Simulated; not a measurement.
# C2H5NOSe: results and run times by method

C2H5NOSe (SMILES N=COC[SeH]) has 10 atoms, and is taken here as neutral and with spin multiplicity 1. A run at the CCSD(T)/def2-TZVPP level (242 basis functions) took 4.3 min, on 4 threads of an Arm Neoverse V1.

Neighbour distances include: C–Se 1.93 Å, C–O 1.35 to 1.41 Å, C–N 1.26 Å, Se–H 1.47 Å. Single points, computed with an electronic-structure code. Each one ran with 4 threads of an Arm Neoverse V1.

| Method | Basis | Energy (hartree) | Correlation energy (hartree) | HOMO–LUMO gap (eV) | Dipole (D) | Wall time | Notes |
| --- | --- | --- | --- | --- | --- | --- | --- |
| PBE-D4 | def2-TZVPP (242 functions) | −2610.20790 | – | 4.73 | 1.63 | 2.8 s | also forces |
| r²SCAN-D4 | def2-TZVPP (242 functions) | −2610.68113 | – | 5.29 | 1.61 | 5.5 s | also forces |
| PBE0-D4 | def2-TZVPP (242 functions) | −2610.28848 | – | 6.83 | – | 3.4 s |  |
| ωB97M-V | def2-TZVPP (242 functions) | −2610.59131 | – | 10.87 | 1.65 | 13 s | also forces |
| ωB97X-V | def2-TZVPP (242 functions) | −2610.51705 | – | 11.25 | – | 8.5 s |  |
| B2PLYP | def2-TZVPP (242 functions) | −2610.26416 | – | – | – | 7.0 s | 13 frozen orbitals |
| MP2 | def2-QZVPP (467 functions) | −2609.31016 | −1.39917 | – | – | 29 s | 13 frozen orbitals |
| CCSD(T) | def2-TZVPP (242 functions) | −2608.96669 | −1.11281 | – | – | 4.3 min | 13 frozen orbitals |

At the same numerical settings on the same kind of machine, r²SCAN-D4/def2-TZVPP took about 2.0 times as long as PBE-D4/def2-TZVPP, and ωB97M-V/def2-TZVPP about 4.5 times. No ratio to PBE-D4/def2-TZVPP is drawn for the other higher levels, since the runs differ in settings.

The CCSD(T)/def2-TZVPP run was launched with `dft run in.yaml --threads 4 --pin off --events-out ev --progress --plain --max-ram 10444MiB`.

Times are wall-clock times, each measured once on a shared host, where other jobs can slow it. The program was a development build of December 2026, and later builds may differ in speed. Unless noted, its times include a search for a lower state from other starts. Results belong to these settings; their convergence is not shown here.
